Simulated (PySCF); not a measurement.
# C3H6BrNO at 2 levels of theory: results, times and hardware

C3H6BrNO (SMILES NC(=O)CCBr) has 12 atoms, and is taken here as neutral and with spin multiplicity 1. A TDDFT calculation at the PBE0/def2-SVPD level (192 basis functions) took 28 s in PySCF, on 1 thread of an Arm Neoverse V2.

Neighbour distances include: C–Br 1.95 Å, C–O 1.21 Å, C–N 1.35 Å, C–C 1.52 to 1.53 Å. TDDFT calculation with polarisability, run with PySCF 2.14.0 (with in-house routines). Settings: def2-SVPD (192 functions); density fitting. PBE0 (6 singlets and 2 triplets) took 28 s on 1 thread of an Arm Neoverse V2. Result: lowest singlet excitation 5.65 eV, HOMO–LUMO gap 7.11 eV.

Another geometry was used too. Neighbour distances include: C–Br 1.95 Å, C–O 1.21 Å, C–N 1.36 Å, C–C 1.51 to 1.52 Å. Single point, computed with PySCF 2.14.0 (with in-house routines). Settings: ma-def2-TZVP (263 functions); density fitting. ωB97X-D3(BJ) took 24 s on 1 thread of an Arm Neoverse V2. Result: energy −2822.19469 hartree, HOMO–LUMO gap 11.09 eV, dipole 3.70 D.

Times are wall-clock times, each measured once on a shared host, where other jobs can slow it. The results hold for the settings shown, and need not be converged.
